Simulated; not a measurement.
# BaMn at 2 levels of theory: results, times and hardware

The system is a crystal of composition BaMn. A run at the r²SCAN level (2 atoms, 8×8×8 k mesh) finished in 11 s, on 2 threads of an Arm Neoverse V2. Every run below took under a minute.

Cell: 2 atoms, space group Pm-3m, edges of 4.052 Å, angles of 90°, 33.26 Å³ per atom. Single points with forces, stress and populations, run with an electronic-structure code. Settings: an 8×8×8 k mesh; spin-polarised. Each run used 2 threads of an Arm Neoverse V2.
- PBE (plane waves to 420 eV with PAW): 3.8 s; no gap, pressure 0.0 GPa, net moment 3.58 μB
- r²SCAN (plane waves to 500 eV with PAW; also fields on a grid): 11 s; no gap, pressure 0.9 GPa, net moment 3.56 μB

No ratio is drawn from the two times, since the runs differ in settings.

The r²SCAN run was launched with `dft run input.yaml --threads 2 --pin off --max-ram 2662MiB --backend cpu --events-out ev --progress --plain --runs-dir out`.

Each time is the wall time of a single run on a shared host, where other jobs can slow it. The program was a development build of December 2026, and later builds may differ in speed. With spin, its times can include a search for a lower state. Results belong to these settings; their convergence is not shown here.
